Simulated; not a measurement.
# Timings for Sc2Zr: PBE, r²SCAN and more

The system is a crystal of composition Sc2Zr. A run at the r²SCAN level (6 atoms, 12×12×6 k mesh) needed 5.1 min, on 1 thread of an Intel Xeon 6975P-C (Granite Rapids). Every run below took under ten minutes.

Cell: 6 atoms, space group C2/m, edges of 6.141, 6.141 and 7.636 Å, angles of 102.7°, 102.7° and 30.9°, 24.03 Å³ per atom. Single points with forces, stress, bands on a path, DOS, Bader charges, populations and fields on a grid, run with an electronic-structure code. Settings: a 12×12×6 k mesh; no spin polarisation. Each run used 1 thread of an Intel Xeon 6975P-C (Granite Rapids).
- LDA (plane waves to 420 eV with PAW): 3.0 min; no gap, pressure −5.4 GPa, largest force 0.087 eV/Å
- PBE (plane waves to 420 eV with PAW): 2.9 min; no gap, pressure 0.0 GPa, largest force 0.003 eV/Å
- r²SCAN (plane waves to 500 eV with PAW): 5.1 min; no gap, pressure 0.5 GPa, largest force 0.034 eV/Å

No ratio to PBE is drawn for r²SCAN, since the runs differ in settings.

The r²SCAN run was launched with `dft run input.yaml --threads 1 --pin off --max-ram 2560MiB --backend cpu --events-out ev --progress --plain --runs-dir out`.

Times are wall-clock times, each measured once on a shared host, where other jobs can slow it. The times of the program are those of a development build of December 2026. The results hold for the settings shown, and need not be converged.
